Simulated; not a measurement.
# B3N3: results and run times by method

B3N3 has 6 atoms, and is taken here as neutral and with spin multiplicity 3, which need not be its ground state. A run at the PBE0-D4/def2-TZVP level (186 basis functions) finished in 7.0 s, on 4 threads of an Arm Neoverse V1. Every run below took under a minute.

Neighbour distances: B–N 1.36 Å, B–B 1.89 Å. Single points, computed with an electronic-structure code. Settings: def2-TZVP (186 functions); unrestricted; no search from other starts. Each one ran with 4 threads of an Arm Neoverse V1.

| Method | Energy (hartree) | Wall time | Notes |
| --- | --- | --- | --- |
| PBE-D4 | −238.51708 | 6.0 s | started from an earlier run |
| r²SCAN-D4 | −238.67926 | 12 s | started from an earlier run |
| PBE0-D4 | −238.51447 | 7.0 s |  |

No ratio to PBE-D4 is drawn for r²SCAN-D4 or PBE0-D4, because of different settings or a start from an earlier run.

The PBE0-D4 run was launched with `dft run in.yaml --threads 4 --pin off --events-out ev --progress --plain --max-ram 3916MiB`.

Each time is the wall time of a single run on a shared host, where other jobs can slow it. The times of the program are those of a development build of December 2026. The results hold for the settings shown, and need not be converged.
